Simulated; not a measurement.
# C5H9NO2: results and run times by method

C5H9NO2 (SMILES C=COC(C)C(N)=O) has 17 atoms, and is taken here as neutral and with spin multiplicity 1. A run at the r²SCAN-D4/def2-SVP level (157 basis functions) needed 2.3 s, on 4 threads of an Arm Neoverse V1. Every run below took under ten seconds.

Neighbour distances include: C–O 1.21 to 1.42 Å, C–N 1.35 Å, C–C 1.32 to 1.54 Å, N–H 1.01 Å. Single points, run with an electronic-structure code. Hardware for each run: 4 threads of an Arm Neoverse V1.

| Method | Basis | Energy (hartree) | Wall time | Notes |
| --- | --- | --- | --- | --- |
| r²SCAN-D4 | def2-SVP (157 functions) | −400.62135 | 2.3 s | no search from other starts |
| HF | STO-3G (49 functions) | −393.62609 | 0.24 s |  |

No ratio is drawn from the two times, since the runs differ in settings.

The r²SCAN-D4/def2-SVP run was launched with `dft run input.yaml --threads 4 --pin off --max-ram 7830MiB --events-out events.jsonl --progress --plain --runs-dir runs`.

Each time is the wall time of a single run on a host shared with other jobs, which makes it rough. The times of the program are those of a development build of December 2026. Unless noted, its times include a search for a lower state from other starts. Results belong to these settings; their convergence is not shown here.
